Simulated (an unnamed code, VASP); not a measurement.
# What PBE and r²SCAN cost for LuH3

The system is a periodic cell of composition LuH3. A relaxation of cell and atoms at the r²SCAN level (24 atoms, 9×9×6 k mesh) finished in 3.9 min in the unnamed code, on 4 threads of an Arm Neoverse V2.

Starting cell: 24 atoms, space group P-3c1, edges of 6.127, 6.127 and 6.408 Å, angles of 90°, 90° and 120°, 8.68 Å³ per atom. Relaxations of cell and atoms, computed with the unnamed code. Settings: a 9×9×6 k mesh; no spin polarisation. Each one ran with 4 threads of an Arm Neoverse V2.

| Method | Basis | Relaxed volume (Å³/atom) | Gap (eV) | Wall time |
| --- | --- | --- | --- | --- |
| LDA | PAW, 420 eV | 8.05 | none | 3.7 min |
| PBE-D3(BJ) | PAW, 420 eV | 8.37 | 0.02 | 2.8 min |
| r²SCAN | PAW, 500 eV | 8.57 | 0.03 | 3.9 min |

No ratio to PBE-D3(BJ) is drawn for r²SCAN, since the runs differ in settings.

Another cell: 24 atoms, space group P-3c1, edges of 6.095, 6.095 and 6.378 Å, angles of 90°, 90° and 120°, 8.55 Å³ per atom. Single points with forces and stress, run with VASP 6.6.1. Settings: no spin polarisation.

| Method | Basis | k mesh | Gap (eV) | Pressure (GPa) | Largest force (eV/Å) | Hardware | Notes |
| --- | --- | --- | --- | --- | --- | --- | --- |
| PBEsol | PAW (H, Lu), 520 eV | 3×3×4 | 0.10 | −2.4 | 0.090 | 1 MPI rank, Intel Xeon 6975P-C (Granite Rapids) |  |
| r²SCAN | PAW (H, Lu), 660 eV | 3×3×4 | 0.42 | 0.9 | 0.013 | 1 MPI rank, Intel Xeon |  |
| r²SCAN | PAW (H, Lu), 520 eV | 5×5×5 | 0.20 | 0.7 | 0.017 | 1 × NVIDIA H100 + 1 MPI rank, AMD EPYC 7R13 (Zen 3) | also field gradients |

The r²SCAN (unnamed code) run was launched with `dft run input.yaml --threads 4 --pin off --max-ram 10240MiB --backend cpu --events-out ev --progress --plain --runs-dir out`.

Times are wall-clock times, each measured once on a shared host, where other jobs can slow it. The unnamed code was a development build of December 2026, and later builds may differ in speed. Gaps are read on the k mesh, which can miss the band edges. The results hold for the settings shown, and need not be converged.
